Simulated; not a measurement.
# C6H2I2OS: results and run times by method

C6H2I2OS (SMILES O=CC1=C(I)C(I)=CC1=S) has 12 atoms, and is taken here as neutral and with spin multiplicity 1. A run at the r²SCAN-D4/def2-SVP level (178 basis functions) took 2.5 s, on 8 threads of an Intel Xeon Platinum 8375C (Ice Lake). Every run below took under ten seconds.

Neighbour distances include: C–I 2.07 to 2.08 Å, C–S 1.64 Å, C–O 1.20 Å, C–C 1.35 to 1.46 Å. Single points, computed with an electronic-structure code. Each one ran with 8 threads of an Intel Xeon Platinum 8375C (Ice Lake).

| Method | Basis | Energy (hartree) | HOMO–LUMO gap (eV) | Wall time | Notes |
| --- | --- | --- | --- | --- | --- |
| r²SCAN-D4 | def2-SVP (178 functions) | −1298.27741 | 0.59 | 2.5 s | no search from other starts; core potential |
| HF | STO-3G (100 functions) | −14393.88609 | – | 1.6 s |  |

No cost ratio is given, since the runs differ in settings.

The r²SCAN-D4/def2-SVP run was launched with `dft run input.yaml --threads 8 --pin off --max-ram 13920MiB --events-out events.jsonl --progress --plain --runs-dir runs`.

Each time is the wall time of a single run on a shared host, where other jobs can slow it. The times of the program are those of a development build of December 2026. Unless noted, its times include a search for a lower state from other starts. Results belong to these settings; their convergence is not shown here.
